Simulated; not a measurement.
# What MP2 and CCSD(T) cost for Al2H4F2

Al2H4F2 has 8 atoms, and is taken here as neutral and with spin multiplicity 1. A run at the CCSD(T)/def2-SVP level (84 basis functions) took 5.4 s, on 2 threads of an Intel Xeon Platinum 8259CL (Cascade Lake). Every run below took under ten seconds.

Neighbour distances: Al–Al 2.71 Å, Al–F 1.66 to 1.85 Å, Al–H 1.57 to 1.76 Å. Single points, computed with an electronic-structure code. Each one ran with 2 threads of an Intel Xeon Platinum 8259CL (Cascade Lake).

| Method | Basis | Energy (hartree) | Correlation energy (hartree) | Wall time | Notes |
| --- | --- | --- | --- | --- | --- |
| MP2 | def2-TZVPP (202 functions) | −686.00778 | −0.68465 | 9.0 s | 12 frozen orbitals |
| CCSD(T) | def2-SVP (84 functions) | −685.45909 | −0.56165 | 5.4 s | 12 frozen orbitals |

No cost ratio is given, since the runs differ in settings.

The CCSD(T)/def2-SVP run was launched with `dft run input.yaml --threads 2 --pin off --max-ram 5220MiB --events-out events.jsonl --progress --plain --runs-dir runs`.

Times are wall-clock times, each measured once on a host shared with other jobs, which makes it rough. The times of the program are those of a development build of December 2026. Unless noted, its times include a search for a lower state from other starts. Results belong to these settings; their convergence is not shown here.
